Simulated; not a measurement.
How long does CCSD(T) take for AlNH3Se?

AlNH3Se (SMILES [NH2][AlH][Se]) has 6 atoms, and is taken here as neutral and with spin multiplicity 2. A run at the CCSD(T)/def2-SVP level (79 basis functions) finished in 30 s, on 1 thread of an Intel Xeon Platinum 8259CL (Cascade Lake).

Neighbour distances: Al–Se 2.33 Å, Al–N 1.77 Å, Al–H 1.58 Å, N–H 1.02 Å. Single points, run with an electronic-structure code. Settings: unrestricted. Each one ran with 1 thread of an Intel Xeon Platinum 8259CL (Cascade Lake).

Method   Basis                       Energy (hartree)  Correlation energy (hartree)  Dipole (D)  Wall time  Notes
PBE0     def2-TZVPD (164 functions)  −2700.15500       –                             1.81        49 s       also forces
MP2      def2-TZVPP (163 functions)  −2698.59636       −0.53063                      –           49 s       15 frozen orbitals
CCSD(T)  def2-SVP (79 functions)     −2698.09067       −0.47802                      –           30 s       15 frozen orbitals

No ratio to PBE0/def2-TZVPD is drawn for MP2/def2-TZVPP or CCSD(T)/def2-SVP, since the runs differ in settings.

Another geometry was used too. Neighbour distances: Al–Se 2.30 Å, Al–N 1.79 Å, Al–H 1.53 Å, N–H 1.01 Å. Single point, computed with an electronic-structure code. Settings: def2-SVP (79 functions); unrestricted; no search from other starts. r²SCAN-D4 took 4.8 s on 1 thread of an Intel Xeon Platinum 8259CL (Cascade Lake). Result: energy −2700.09585 hartree.

The CCSD(T)/def2-SVP run was launched with:
    dft run input.yaml --threads 1 --pin off --max-ram 2610MiB --events-out events.jsonl --progress --plain --runs-dir runs

Times are wall-clock times, each measured once on a host shared with other jobs, which makes it rough. The program was a development build of December 2026, and later builds may differ in speed. Unless noted, its times include a search for a lower state from other starts. Results belong to these settings; their convergence is not shown here.
